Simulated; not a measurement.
# The cost of calculations on AlGeSiH2

AlGeSiH2 (SMILES [AlH2][Si]#[Ge]) has 5 atoms, and is taken here as neutral and with spin multiplicity 2. A run at the CCSD(T)/def2-SVP level (78 basis functions) took 23 s, on 1 thread of an Intel Xeon Platinum 8488C (Sapphire Rapids). Every run below took under five minutes.

Neighbour distances: Ge–Si 2.27 Å, Al–Si 2.42 Å, Al–H 1.59 Å. Single points, computed with an electronic-structure code. Settings: unrestricted. Each run used 1 thread of an Intel Xeon Platinum 8488C (Sapphire Rapids).

| Method | Basis | Energy (hartree) | Correlation energy (hartree) | Wall time | Notes |
| --- | --- | --- | --- | --- | --- |
| MP2 | def2-TZVPP (160 functions) | −2607.71319 | −0.38954 | 73 s | 19 frozen orbitals |
| CCSD(T) | def2-SVP (78 functions) | −2607.26614 | −0.39255 | 23 s | 19 frozen orbitals |

No ratio is drawn from the two times, since the runs differ in settings. ⟨S²⟩ of the unrestricted determinant reaches 1.03, against 0.75 for a pure spin state.

The CCSD(T)/def2-SVP run was launched with `dft run input.yaml --threads 1 --pin off --max-ram 2610MiB --events-out events.jsonl --progress --plain --runs-dir runs`.

Each time is the wall time of a single run on a host shared with other jobs, which makes it rough. The program was a development build of December 2026, and later builds may differ in speed. Unless noted, its times include a search for a lower state from other starts. The results hold for the settings shown, and need not be converged.
